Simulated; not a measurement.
# CH5Cl2GeN: results and run times by method

CH5Cl2GeN (SMILES [CH3][Ge]([NH2])([Cl])[Cl]) has 10 atoms, and is taken here as neutral and with spin multiplicity 1. A run at the CCSD(T)/def2-TZVPP level (264 basis functions) finished in 1.9 min, on 4 threads of an AMD EPYC 9R45 (Zen 5).

Neighbour distances include: Ge–Cl 2.15 Å, Ge–N 1.81 Å, Ge–C 1.94 Å, N–H 1.01 Å. Single points, computed with an electronic-structure code. Each run used 4 threads of an AMD EPYC 9R45 (Zen 5).

| Method | Basis | Energy (hartree) | Correlation energy (hartree) | HOMO–LUMO gap (eV) | Dipole (D) | Wall time | Notes |
| --- | --- | --- | --- | --- | --- | --- | --- |
| LDA | def2-TZVPP (264 functions) | −3086.49479 | – | 5.23 | – | 0.85 s |  |
| revPBE-D4 | def2-TZVPP (264 functions) | −3093.12544 | – | 5.36 | – | 1.2 s |  |
| B97M-V | def2-TZVPP (264 functions) | −3092.83128 | – | 6.11 | – | 4.0 s |  |
| r²SCAN-D4 | def2-TZVPP (264 functions) | −3093.34401 | – | 6.00 | 3.65 | 2.6 s | also forces |
| BHLYP-D4 | def2-TZVPP (264 functions) | −3093.39887 | – | 10.08 | – | 2.2 s |  |
| HSE06-D4 | def2-TZVPP (264 functions) | −3092.77574 | – | 7.03 | – | 2.4 s |  |
| PBE0-D4 | def2-TZVPP (264 functions) | −3092.79629 | – | 7.80 | – | 2.0 s |  |
| PBE-QIDH | def2-TZVPP (264 functions) | −3092.28737 | – | – | – | 3.4 s | 21 frozen orbitals |
| MP2 | def2-QZVPP (493 functions) | −3091.21284 | −1.34970 | – | – | 14 s | 21 frozen orbitals |
| RPA@PBE | def2-TZVPP (264 functions) | −3091.35481 | −1.63433 | – | – | 2.9 s | 21 frozen orbitals |
| CCSD(T) | def2-TZVPP (264 functions) | −3090.90167 | −1.11030 | – | – | 1.9 min | 21 frozen orbitals |

With matching settings and hardware, PBE-QIDH/def2-TZVPP took about 2.8 times as long as revPBE-D4/def2-TZVPP, RPA@PBE/def2-TZVPP about 2.4 times and CCSD(T)/def2-TZVPP about 94 times. No ratio to revPBE-D4/def2-TZVPP is drawn for r²SCAN-D4/def2-TZVPP or MP2/def2-QZVPP, since the runs differ in settings.

The CCSD(T)/def2-TZVPP run was launched with `dft run in.yaml --threads 4 --pin off --events-out ev --progress --plain --max-ram 10444MiB`.

Times are wall-clock times, each measured once on a shared host, where other jobs can slow it. The times of the program are those of a development build of December 2026. Unless noted, its times include a search for a lower state from other starts. The results hold for the settings shown, and need not be converged.
